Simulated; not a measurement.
# What PBE and full CI cost for LiSe

LiSe has 2 atoms, and is taken here with a charge of +1 and with spin multiplicity 5, which need not be its ground state. A run at the full CI/cc-pVDZ level (41 basis functions) took 16 s, on 1 thread of an Arm Neoverse V2.

Neighbour distances: Li–Se 2.57 Å. Single points, computed with an electronic-structure code. Hardware for each run: 1 thread of an Arm Neoverse V2.

| Method | Basis | Energy (hartree) | Correlation energy (hartree) | Wall time | Notes |
| --- | --- | --- | --- | --- | --- |
| PBE | cc-pVDZ (41 functions) | −2408.15987 | – | 2.7 s | unrestricted |
| revPBE | cc-pVDZ (41 functions) | −2408.35127 | – | 2.7 s | unrestricted |
| B97M-V | cc-pVDZ (41 functions) | −2408.13014 | – | 4.4 s | unrestricted |
| r²SCAN | cc-pVDZ (41 functions) | −2408.52244 | – | 7.5 s | unrestricted; also forces |
| HF | cc-pVDZ (41 functions) | −2406.85964 | – | 0.39 s | unrestricted |
| B3LYP | cc-pVDZ (41 functions) | −2408.58159 | – | 1.3 s | unrestricted |
| HSE06 | cc-pVTZ (73 functions) | −2408.32032 | – | 5.5 s | unrestricted |
| ωB97M-V | cc-pVDZ (41 functions) | −2408.40486 | – | 6.0 s | unrestricted; also forces |
| B2PLYP | cc-pVDZ (41 functions) | −2408.11218 | – | 1.9 s | 15 frozen orbitals; unrestricted |
| MP2 | def2-TZVP (62 functions) | −2406.97105 | −0.08096 | 0.48 s | 15 frozen orbitals; unrestricted |
| RPA@PBE | cc-pVDZ (41 functions) | −2406.98829 | −0.13793 | 4.2 s | 15 frozen orbitals; unrestricted |
| CCSD(T) | cc-pVDZ (41 functions) | −2406.93823 | −0.07859 | 1.5 s | 15 frozen orbitals; unrestricted; also forces |
| CCSD(T) | cc-pVTZ (73 functions) | −2407.03582 | −0.10012 | 6.5 s | 15 frozen orbitals; unrestricted; also forces |
| CCSDT(Q) | cc-pVDZ (41 functions) | −2406.93852 | −0.07888 | 2.6 s | 15 frozen orbitals; unrestricted |
| full CI | cc-pVDZ (41 functions) | −2406.93789 | – | 16 s | 15 frozen orbitals; restricted open-shell |

No ratio to PBE/cc-pVDZ is drawn for the higher levels, because of different settings or searches for a lower state. CCSDT(Q)/cc-pVDZ lies 0.29 millihartree below CCSD(T)/cc-pVDZ.

The full CI/cc-pVDZ run was launched with `dft run in.yaml --threads 1 --pin off --events-out ev --progress --plain --max-ram 2393MiB`.

Times are wall-clock times, each measured once on a shared host, where other jobs can slow it. The program was a development build of December 2026, and later builds may differ in speed. Unless noted, its times include a search for a lower state from other starts. The results hold for the settings shown, and need not be converged.
